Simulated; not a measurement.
# Timings for AlH4SeO: PBE, CCSD(T) and more

AlH4SeO has 7 atoms, and is taken here with a charge of +1 and with spin multiplicity 1. A run at the CCSD(T)/def2-TZVPP level (177 basis functions) needed 33 s, on 2 threads of an Intel Xeon Platinum 8488C (Sapphire Rapids). Every run below took under a minute.

Neighbour distances: Al–Se 2.18 Å, Se–H 1.77 Å, Al–H 1.56 Å, O–H 0.97 to 1.21 Å. Single points, computed with an electronic-structure code. Settings: def2-TZVPP (177 functions). Each run used 2 threads of an Intel Xeon Platinum 8488C (Sapphire Rapids).

| Method | Energy (hartree) | Correlation energy (hartree) | HOMO–LUMO gap (eV) | Wall time | Notes |
| --- | --- | --- | --- | --- | --- |
| PBE-D4 | −2720.83153 | – | – | 1.3 s |  |
| r²SCAN-D4 | −2721.32945 | – | – | 2.4 s |  |
| B3LYP-D4 | −2721.47274 | – | – | 2.2 s |  |
| PBE0-D4 | −2720.92812 | – | 5.43 | 1.9 s |  |
| ωB97M-V | −2721.21780 | – | – | 6.0 s |  |
| CCSD(T) | −2719.40230 | −0.64369 | – | 33 s | 15 frozen orbitals |

At the same numerical settings on the same kind of machine, r²SCAN-D4 took about 1.9 times as long as PBE-D4, ωB97M-V about 4.6 times and CCSD(T) about 25 times.

The CCSD(T) run was launched with `dft run in.yaml --threads 2 --pin off --events-out ev --progress --plain --max-ram 4352MiB`.

Each time is the wall time of a single run on a shared host, where other jobs can slow it. The program was a development build of December 2026, and later builds may differ in speed. Unless noted, its times include a search for a lower state from other starts. The results hold for the settings shown, and need not be converged.
